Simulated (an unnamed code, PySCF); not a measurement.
# What CCSD(T) cost for C4H2F4

C4H2F4 (SMILES FC1=CC1C(F)(F)F) has 10 atoms, and is taken here as neutral and with spin multiplicity 1. A run at the CCSD(T)/def2-SVP level (122 basis functions) took 25 s in the unnamed code, on 2 threads of an Intel Xeon at 2.7 GHz.

Neighbour distances: C–F 1.30 to 1.34 Å, C–C 1.29 to 1.52 Å, C–H 1.06 to 1.09 Å. NMR calculations, run with PySCF 2.14.0 (with in-house routines). Settings: pcSseg-1 (146 functions); density fitting. Hardware for each run: 1 thread of an Arm Neoverse V2.

| Method | Mean C shielding (ppm) | Mean H shielding (ppm) | HOMO–LUMO gap (eV) | Notes |
| --- | --- | --- | --- | --- |
| BLYP | 77.6 | 28.09 | 5.64 |  |
| PW91 | 81.6 | 27.94 | 5.65 |  |
| PBE0 | 88.8 | 27.87 | 8.00 | also fields on a grid |

No ratio to BLYP is drawn for PBE0, since the runs differ in settings.

Another geometry was used too. Neighbour distances: C–F 1.30 to 1.34 Å, C–C 1.29 to 1.53 Å, C–H 1.08 to 1.10 Å. Single points, computed with the unnamed code. Each one ran with 2 threads of an Intel Xeon at 2.7 GHz.

| Method | Basis | Energy (hartree) | Correlation energy (hartree) | Wall time | Notes |
| --- | --- | --- | --- | --- | --- |
| MP2 | def2-TZVPP (276 functions) | −552.13614 | −1.60846 | 8.4 s | 8 frozen orbitals |
| CCSD(T) | def2-SVP (122 functions) | −551.16648 | −1.30910 | 25 s | 8 frozen orbitals |

No ratio is drawn from the two times, since the runs differ in settings.

Neighbour distances: C–F 1.30 to 1.34 Å, C–C 1.29 to 1.52 Å, C–H 1.06 to 1.09 Å. Single point, run with the unnamed code. Settings: def2-SVP (122 functions); no search from other starts. r²SCAN-D4 took 2.1 s on 2 threads of an Intel Xeon at 2.7 GHz. Result: energy −552.23176 hartree.

The CCSD(T)/def2-SVP run was launched with `dft run input.yaml --threads 2 --pin off --max-ram 4350MiB --events-out events.jsonl --progress --plain --runs-dir runs`.

Each time is the wall time of a single run on a host shared with other jobs, which makes it rough. The times of the unnamed code are those of a development build of December 2026. Unless noted, its times include a search for a lower state from other starts. The results hold for the settings shown, and need not be converged.
